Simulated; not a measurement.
How long does HSE06 take for BiF3?

The system is a crystal of composition BiF3. A run at the HSE06 level (4 atoms, 6×6×4 k mesh) needed 9.5 min, on 1 thread of an Arm Neoverse V1. Every run below took under ten minutes.

Cell: 4 atoms, space group P6/mmm, edges of 4.243, 4.243 and 4.563 Å, angles of 90°, 90° and 120°, 17.78 Å³ per atom. Single points, run with an electronic-structure code. Settings: no spin polarisation. Each one ran with 1 thread of an Arm Neoverse V1.

Method  Basis        k mesh  Gap (eV)  Pressure (GPa)  Wall time  Notes
PBE     PAW, 420 eV  6×6×6   4.22      –               5.5 s      started from an earlier run; also bands on a path
r²SCAN  PAW, 500 eV  6×6×6   4.74      –               7.7 s      started from an earlier run; also analysis of states
HSE06   PAW, 420 eV  6×6×4   5.51      −2.7            9.5 min    also forces, stress, bands on a path, DOS, populations and fields on a grid

No ratio to PBE is drawn for r²SCAN or HSE06, since the runs differ in settings.

The HSE06 run was launched with:
    dft run input.yaml --threads 1 --pin off --max-ram 2048MiB --backend cpu --events-out ev --progress --plain --runs-dir out

Each time is the wall time of a single run on a host shared with other jobs, which makes it rough. The times of the program are those of a development build of December 2026. Gaps are read on the k mesh, which can miss the band edges. The results hold for the settings shown, and need not be converged.
